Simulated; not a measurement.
# The cost of calculations on CsRuF6

The system is a crystal of composition CsRuF6. A relaxation of cell and atoms at the r²SCAN level (8 atoms, 6×6×6 k mesh) finished in 5.2 min, on 1 thread of an Arm Neoverse V2. Every run below took under ten minutes.

Starting cell: 8 atoms, space group R-3m, edges of 5.303 Å, angles of 97.4°, 18.13 Å³ per atom. Relaxations of cell and atoms, computed with an electronic-structure code. Further output: populations. Settings: a 6×6×6 k mesh; spin-polarised.

| Method | Basis | Relaxed volume (Å³/atom) | Gap (eV) | Net moment (μB) | Wall time | Hardware |
| --- | --- | --- | --- | --- | --- | --- |
| PBE | PAW, 420 eV | 20.07 | 1.37 | 3.00 | 5.6 min | 1 thread, Arm Neoverse V1 |
| r²SCAN | PAW, 500 eV | 18.38 | 2.12 | 3.00 | 5.2 min | 1 thread, Arm Neoverse V2 |

No cost ratio is given, since the runs differ in hardware and settings.

The r²SCAN run was launched with `dft run input.yaml --threads 1 --pin off --max-ram 2560MiB --backend cpu --events-out ev --progress --plain --runs-dir out`.

Each time is the wall time of a single run on a shared host, where other jobs can slow it. The program was a development build of December 2026, and later builds may differ in speed. With spin, its times can include a search for a lower state. Gaps are read on the k mesh, which can miss the band edges. Some runs may not have reached the lowest state. Results belong to these settings; their convergence is not shown here.
